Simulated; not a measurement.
# Si5H10 at 11 levels of theory: results, times and hardware

Si5H10 has 15 atoms, and is taken here with a charge of −1 and with spin multiplicity 2. A run at the CCSD(T)/def2-SVP level (140 basis functions) finished in 23 s, on 8 threads of an Arm Neoverse V1. Every run below took under a minute.

Neighbour distances: Si–Si 2.32 to 2.33 Å, Si–H 1.52 Å. Single points, computed with an electronic-structure code. Settings: def2-SVP (140 functions); unrestricted. Each run used 8 threads of an Arm Neoverse V1.

| Method | Energy (hartree) | Correlation energy (hartree) | Wall time | Notes |
| --- | --- | --- | --- | --- |
| PBE | −1452.25949 | – | 1.9 s |  |
| SVWN5 | −1447.16848 | – | 0.93 s |  |
| r²SCAN | −1452.89867 | – | 4.5 s |  |
| HF | −1449.98338 | – | 1.4 s |  |
| B3LYP | −1453.11968 | – | 2.3 s |  |
| PBE0-D4 | −1452.43234 | – | 2.4 s |  |
| ωB97M-V | −1452.86908 | – | 10 s |  |
| B2PLYP | −1452.34591 | – | 2.8 s | 25 frozen orbitals |
| MP2 | −1450.50222 | −0.51884 | 1.3 s | 25 frozen orbitals |
| RPA@PBE | −1450.95042 | −1.02671 | 2.4 s | 25 frozen orbitals |
| CCSD(T) | −1450.61892 | −0.63554 | 23 s | 25 frozen orbitals |

No ratio to PBE is drawn for the higher levels, because of different settings or searches for a lower state. MP2 gives 82 % of the correlation energy of CCSD(T).

The CCSD(T) run was launched with `dft run molecule.yaml --threads 8 --pin off --max-ram 17400MiB --events-out events.jsonl --progress --plain --runs-dir runs`.

Each time is the wall time of a single run on a shared host, where other jobs can slow it. The program was a development build of December 2026, and later builds may differ in speed. Unless noted, its times include a search for a lower state from other starts. The results hold for the settings shown, and need not be converged.
